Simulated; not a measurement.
# What r²SCAN and CCSD(T) cost for C4H2BrClS

C4H2BrClS (SMILES Clc1csc(Br)c1) has 9 atoms, and is taken here as neutral and with spin multiplicity 1. A run at the CCSD(T)/def2-SVP level (134 basis functions) took 32 s, on 2 threads of an Arm Neoverse V2.

Neighbour distances include: C–Br 1.88 Å, C–Cl 1.74 Å, C–S 1.73 to 1.74 Å, C–C 1.37 to 1.43 Å. Single points, computed with an electronic-structure code. Each one ran with 2 threads of an Arm Neoverse V2.

| Method | Basis | Energy (hartree) | Correlation energy (hartree) | Wall time | Notes |
| --- | --- | --- | --- | --- | --- |
| MP2 | def2-TZVPP (284 functions) | −3583.39650 | −1.26873 | 13 s | 23 frozen orbitals |
| CCSD(T) | def2-SVP (134 functions) | −3582.43137 | −1.09141 | 32 s | 23 frozen orbitals |

No ratio is drawn from the two times, since the runs differ in settings.

Another geometry was used too. Neighbour distances include: C–Br 1.87 Å, C–Cl 1.72 Å, C–S 1.72 to 1.73 Å, C–C 1.36 to 1.42 Å. Single point, computed with an electronic-structure code. Settings: def2-SVP (134 functions); no search from other starts. r²SCAN-D4 took 2.9 s on 2 threads of an Arm Neoverse V2. Result: energy −3585.31517 hartree, HOMO–LUMO gap 4.33 eV.

The CCSD(T)/def2-SVP run was launched with `dft run input.yaml --threads 2 --pin off --max-ram 5220MiB --events-out events.jsonl --progress --plain --runs-dir runs`.

Times are wall-clock times, each measured once on a host shared with other jobs, which makes it rough. The times of the program are those of a development build of December 2026. Unless noted, its times include a search for a lower state from other starts. Results belong to these settings; their convergence is not shown here.
